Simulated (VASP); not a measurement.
# What PBE and r²SCAN cost for Zn6B3HO11

The system is a periodic cell of composition Zn6B3HO11. A run at the r²SCAN level (42 atoms, 3×3×3 k mesh) needed 57 min in VASP, with 4 MPI ranks on an Intel Xeon Platinum 8259CL (Cascade Lake).

Cell: 42 atoms, space group R3c, edges of 10.022 Å, angles of 48.9°, 12.49 Å³ per atom. Single points with forces, stress and field gradients, run with VASP 6.6.1. Settings: a 3×3×3 k mesh; no spin polarisation.

| Method | Basis | Gap (eV) | Pressure (GPa) | Largest force (eV/Å) | Wall time | Hardware |
| --- | --- | --- | --- | --- | --- | --- |
| PBE | PAW (B, H, O, Zn), 520 eV | 2.82 | −0.1 | 0.124 | 3.8 min | 1 × NVIDIA H100 + 4 MPI ranks, AMD EPYC 7R13 (Zen 3) |
| r²SCAN | PAW (B, H, O, Zn), 580 eV | 3.25 | −4.8 | 0.373 | 57 min | 4 MPI ranks, Intel Xeon Platinum 8259CL (Cascade Lake) |

No ratio is drawn from the two times, since the runs differ in hardware and settings. The time of r²SCAN includes a first step with PBE, which took 19 min. A busy host probably lengthened the runs of PBE and r²SCAN.

Each step of the r²SCAN run was launched with `mpirun -np 4 vasp_std > vasp.out`.

Times are wall-clock times, each measured once on a shared host, where other jobs can slow it. Other jobs may have used the GPU too. Gaps are read on the k mesh, which can miss the band edges. The results hold for the settings shown, and need not be converged.
